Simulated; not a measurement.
# C3H12AlBO6: results and run times by method

C3H12AlBO6 has 23 atoms, and is taken here as neutral and with spin multiplicity 1. A run at the CCSD(T)/def2-TZVPP level took 54 s, on one NVIDIA H100 GPU and 4 threads of an AMD EPYC 7R13 (Zen 3). Every run below took under a minute.

Neighbour distances include: Al–O 1.70 to 1.86 Å, C–O 1.39 to 1.41 Å, B–O 1.39 to 1.57 Å, O–H 0.96 Å. Single points, run with an electronic-structure code. Settings: def2-TZVPP. Each run used one NVIDIA H100 GPU and 4 threads of an AMD EPYC 7R13 (Zen 3).

| Method | Energy (hartree) | Dipole (D) | Wall time | Notes |
| --- | --- | --- | --- | --- |
| PBE-D4 | −839.95004 | 0.84 | 3.1 s | also forces |
| r²SCAN-D4 | −840.43824 | 0.90 | 3.3 s | also forces |
| B3LYP-D4 | −840.83028 | 0.91 | 3.6 s | also forces |
| PBE0-D4 | −839.99995 | 0.90 | 3.2 s | also forces |
| ωB97M-V | −840.54919 | 0.91 | 5.5 s | also forces |
| B2PLYP | −840.22621 | – | 3.6 s |  |
| MP2 | −839.11773 | – | 3.2 s |  |
| CCSD(T) | −839.24961 | – | 54 s |  |

No ratio to PBE-D4 is drawn for the higher levels, because of different settings or a GPU on a shared host.

Times are wall-clock times, each measured once on a shared host, where other jobs can slow it. Other jobs may have used the GPU too. The times of the program are those of a development build of December 2026. Unless noted, its times include a search for a lower state from other starts. Results belong to these settings; their convergence is not shown here.
